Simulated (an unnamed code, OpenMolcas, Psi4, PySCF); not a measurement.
# What PBE and CCSD(T) cost for BBr2F

BBr2F (SMILES FB(Br)Br) has 4 atoms, and is taken here as neutral and with spin multiplicity 3, which need not be its ground state. A run at the CCSD(T)/cc-pVDZ level (82 basis functions) took 62 s in the unnamed code, on 1 thread of an AMD EPYC 9R45 (Zen 5).

Neighbour distances: B–Br 1.90 Å, B–F 1.31 Å. Single points, computed with the unnamed code. Settings: cc-pVDZ (82 functions); unrestricted. Hardware for each run: 1 thread of an AMD EPYC 9R45 (Zen 5).

| Method | Energy (hartree) | Correlation energy (hartree) | Wall time | Notes |
| --- | --- | --- | --- | --- |
| PBE | −5271.97774 | – | 11 s |  |
| revPBE | −5272.39821 | – | 11 s |  |
| r²SCAN | −5272.79298 | – | 26 s |  |
| HF | −5268.80323 | – | 14 s |  |
| B3LYP | −5272.92771 | – | 15 s |  |
| PBE0 | −5272.14986 | – | 14 s |  |
| ωB97M-V | −5272.53946 | – | 2.0 min |  |
| PBE-QIDH | −5271.36426 | – | 24 s | 20 frozen orbitals |
| MP2 | −5269.30582 | −0.50258 | 17 s | 20 frozen orbitals |
| RPA@PBE | −5269.57360 | −0.82327 | 18 s | 20 frozen orbitals |
| CCSD(T) | −5269.35270 | −0.54947 | 62 s | 20 frozen orbitals |

No ratio to PBE is drawn for the higher levels, because of different settings or searches for a lower state. MP2 gives 91 % of the correlation energy of CCSD(T). The T1 diagnostic reaches 0.051, so coupled cluster is less dependable here than usual.

The geometry is the same as above. Single points, computed with Psi4 1.11. Settings: cc-pVDZ (82 functions); unrestricted.

| Method | Energy (hartree) | Correlation energy (hartree) | Dipole (D) | Hardware | Notes |
| --- | --- | --- | --- | --- | --- |
| PBE | −5271.97774 | – | 1.60 | 1 thread, AMD EPYC 7R43 (Zen 3) | also forces |
| r²SCAN | −5272.79332 | – | 1.68 | 1 thread, AMD EPYC 7R43 (Zen 3) | also forces |
| HSE06 | −5272.12538 | – | 1.83 | 1 thread, AMD EPYC 7R43 (Zen 3) |  |
| B2PLYP | −5271.90548 | – | – | 1 thread, AMD EPYC 7R43 (Zen 3) | 20 frozen orbitals; density fitting for correlation |
| MP2 | −5269.31487 | −0.51757 | – | 1 thread, Intel Xeon Platinum 8259CL (Cascade Lake) | 20 frozen orbitals |
| MP3 | −5269.33359 | −0.53628 | – | 1 thread, AMD EPYC 7R43 (Zen 3) | 20 frozen orbitals |
| CCSD | −5269.33930 | −0.54200 | – | 1 thread, Intel Xeon Platinum 8259CL (Cascade Lake) | 20 frozen orbitals |

MP2 gives 95 % of the correlation energy of CCSD.

The geometry is the same as above. Single points, run with PySCF 2.14.0. Settings: cc-pVDZ (82 functions); unrestricted.

| Method | Energy (hartree) | Correlation energy (hartree) | Dipole (D) | Hardware | Notes |
| --- | --- | --- | --- | --- | --- |
| PBE | −5271.97774 | – | 1.60 | 1 thread, Arm Neoverse V2 |  |
| r²SCAN | −5272.79297 | – | 1.68 | 1 thread, Arm Neoverse V2 |  |
| B3LYP | −5272.92771 | – | 1.82 | 1 thread, Arm Neoverse V2 |  |
| B2PLYP | −5271.90543 | – | – | 1 thread, Arm Neoverse V1 | 20 frozen orbitals |
| CCSD(T) | −5269.35362 | −0.55632 | – | 1 thread, Arm Neoverse V2 | 20 frozen orbitals |

The geometry is the same as above. Single points, run with OpenMolcas 26.06. Settings: cc-pVDZ (82 functions). Hardware for each run: 1 thread of an Arm Neoverse V1.

| Method | Energy (hartree) | Dipole (D) | Notes |
| --- | --- | --- | --- |
| PBE | −5271.97773 | 1.60 | unrestricted |
| r²SCAN | −5272.79310 | 1.68 | unrestricted |
| HF | −5268.79731 | 2.02 | unrestricted |
| B3LYP | −5272.92770 | 1.82 | unrestricted |
| CCSD(T) | −5269.35369 | – | 20 frozen orbitals; restricted open-shell |

The CCSD(T) (unnamed code) run was launched with `dft run run.yaml --threads 1 --pin off --max-ram 3480MiB --events-out events.jsonl --progress --plain --runs-dir runs`.

Times are wall-clock times, each measured once on a shared host, where other jobs can slow it. The unnamed code was a development build of December 2026, and later builds may differ in speed. Unless noted, its times include a search for a lower state from other starts. Results belong to these settings; their convergence is not shown here.
